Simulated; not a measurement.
C3H4AlF at 2 levels of theory: results, times and hardware

C3H4AlF (SMILES C=C=[CH][AlH][F]) has 9 atoms, and is taken here as neutral and with spin multiplicity 1. A run at the r²SCAN-D4/def2-SVP level (94 basis functions) took 1.1 s, on 2 threads of an Intel Xeon Platinum 8375C (Ice Lake).

Neighbour distances include: Al–F 1.65 Å, Al–C 1.97 Å, C–C 1.30 Å, Al–H 1.53 Å. Single points, run with an electronic-structure code. Each one ran with 2 threads of an Intel Xeon Platinum 8375C (Ice Lake).

Method     Basis                    Energy (hartree)  Wall time  Notes
r²SCAN-D4  def2-SVP (94 functions)  −458.62524        1.1 s      no search from other starts
HF         STO-3G (33 functions)    −451.54406        0.14 s

No ratio is drawn from the two times, since the runs differ in settings.

The r²SCAN-D4/def2-SVP run was launched with:
    dft run input.yaml --threads 2 --pin off --max-ram 4350MiB --events-out events.jsonl --progress --plain --runs-dir runs

Times are wall-clock times, each measured once on a host shared with other jobs, which makes it rough. The program was a development build of December 2026, and later builds may differ in speed. Unless noted, its times include a search for a lower state from other starts. Results belong to these settings; their convergence is not shown here.
